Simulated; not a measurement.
How long does r²SCAN take for C4H10SSi?

C4H10SSi (SMILES CC=C(C)S[SiH3]) has 16 atoms, and is taken here as neutral and with spin multiplicity 1. A run at the r²SCAN-D4/def2-SVP level (142 basis functions) needed 2.0 s, on 4 threads of an Arm Neoverse V2. Every run below took under ten seconds.

Neighbour distances include: Si–S 2.14 Å, C–S 1.80 Å, C–C 1.33 to 1.49 Å, Si–H 1.45 to 1.46 Å. Single points, run with an electronic-structure code. Each one ran with 4 threads of an Arm Neoverse V2.

Method     Basis                     Energy (hartree)  Wall time  Notes
r²SCAN-D4  def2-SVP (142 functions)  −845.63847        2.0 s      no search from other starts
HF         STO-3G (48 functions)     −834.21687        0.17 s

No ratio is drawn from the two times, since the runs differ in settings.

The r²SCAN-D4/def2-SVP run was launched with:
    dft run input.yaml --threads 4 --pin off --max-ram 7830MiB --events-out events.jsonl --progress --plain --runs-dir runs

Each time is the wall time of a single run on a host shared with other jobs, which makes it rough. The times of the program are those of a development build of December 2026. Unless noted, its times include a search for a lower state from other starts. Results belong to these settings; their convergence is not shown here.
